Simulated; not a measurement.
# CH2CuFO2: results and run times by method

CH2CuFO2 has 7 atoms, and is taken here as neutral and with spin multiplicity 1. A run at the CCSD(T)/def2-SVP level (97 basis functions) needed 31 s, on 1 thread of an Arm Neoverse V1.

Neighbour distances include: Cu–F 1.76 Å, Cu–O 1.91 Å, C–O 1.22 to 1.30 Å, O–H 0.99 Å. Single points, run with an electronic-structure code. Hardware for each run: 1 thread of an Arm Neoverse V1.
- PBE0 (def2-TZVPD, 223 functions; also forces): 18 s; energy −1929.75754 hartree, HOMO–LUMO gap 5.09 eV, dipole 6.86 D
- MP2 (def2-TZVPP, 216 functions; 9 frozen orbitals): 11 s; energy −1929.05682 hartree, correlation energy −1.76487 hartree
- CCSD(T) (def2-SVP, 97 functions; 9 frozen orbitals): 31 s; energy −1927.79445 hartree, correlation energy −1.09422 hartree

No ratio to PBE0/def2-TZVPD is drawn for MP2/def2-TZVPP or CCSD(T)/def2-SVP, since the runs differ in settings.

Another geometry was used too. Neighbour distances include: Cu–F 1.68 Å, Cu–O 1.79 Å, C–O 1.22 to 1.33 Å, O–H 0.97 Å. Single point, run with an electronic-structure code. Settings: def2-SVP (97 functions); no search from other starts. r²SCAN-D4 took 3.9 s on 1 thread of an Arm Neoverse V1. Result: energy −1929.54400 hartree.

The CCSD(T)/def2-SVP run was launched with `dft run input.yaml --threads 1 --pin off --max-ram 2610MiB --events-out events.jsonl --progress --plain --runs-dir runs`.

Each time is the wall time of a single run on a host shared with other jobs, which makes it rough. The program was a development build of December 2026, and later builds may differ in speed. Unless noted, its times include a search for a lower state from other starts. The results hold for the settings shown, and need not be converged.
